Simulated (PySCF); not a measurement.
# What KT2 and PBE0 cost for C8H5FOS

C8H5FOS (SMILES Oc1c(F)ccc2sccc12) has 16 atoms, and is taken here as neutral and with spin multiplicity 1. A run at the PBE0/def2-SVP level (183 basis functions) needed 23 s in PySCF, on 1 thread of an Arm Neoverse N1. Every run below took under a minute.

Neighbour distances include: C–S 1.73 to 1.74 Å, C–F 1.36 Å, C–O 1.35 Å, C–C 1.35 to 1.43 Å. Single point, run with PySCF 2.14.0 (with in-house routines). Settings: def2-SVP (183 functions); density fitting; continuum solvent, dimethylsulfoxide. PBE0 took 23 s on 1 thread of an Arm Neoverse N1. Result: energy −879.98065 hartree, HOMO–LUMO gap 5.31 eV, dipole 0.11 D.

The geometry is the same as above. NMR calculation, computed with PySCF 2.14.0 (with in-house routines). Settings: pcSseg-1 (219 functions); density fitting; continuum solvent, dimethylsulfoxide. KT2 took 47 s on 1 thread of an Arm Neoverse N1. Result: mean C shielding 60.6 ppm, mean H shielding 24.36 ppm, HOMO–LUMO gap 3.58 eV.

Times are wall-clock times, each measured once on a host shared with other jobs, which makes it rough. Results belong to these settings; their convergence is not shown here.
